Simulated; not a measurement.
# Cu16In3Ga13Se32 at 2 levels of theory: results, times and hardware

The system is a periodic cell of composition Cu16In3Ga13Se32. A run at the HSE06 level (64 atoms, 1×1×1 k mesh) finished in 60 s, on one NVIDIA GB300 GPU and 8 threads of an Arm Neoverse V2. Every run below took under five minutes.

Cell: 64 atoms, space group P1, edges of 11.204, 11.211 and 11.183 Å, angles of 90°, 21.95 Å³ per atom. Single points with forces, populations and analysis of states, run with an electronic-structure code. Settings: a 1×1×1 k mesh; no spin polarisation. Hardware for each run: one NVIDIA GB300 GPU and 8 threads of an Arm Neoverse V2.
- r²SCAN (plane waves to 500 eV with PAW): 7.5 s; gap 0.45 eV, largest force 0.404 eV/Å
- HSE06 (plane waves to 420 eV with PAW): 60 s; gap 1.26 eV, largest force 0.643 eV/Å

No ratio is drawn from the two times, since the runs differ in settings.

The HSE06 run was launched with `dft run in.yaml --threads 8 --pin off --max-ram 118750MiB --runs-dir r --events-out ev --progress --plain --backend cuda --devices 0,`.

Times are wall-clock times, each measured once on a host shared with other jobs, which makes it rough. Other jobs may have used the GPU too. The times of the program are those of a development build of December 2026. Gaps are read on the k mesh, which can miss the band edges. The results hold for the settings shown, and need not be converged.
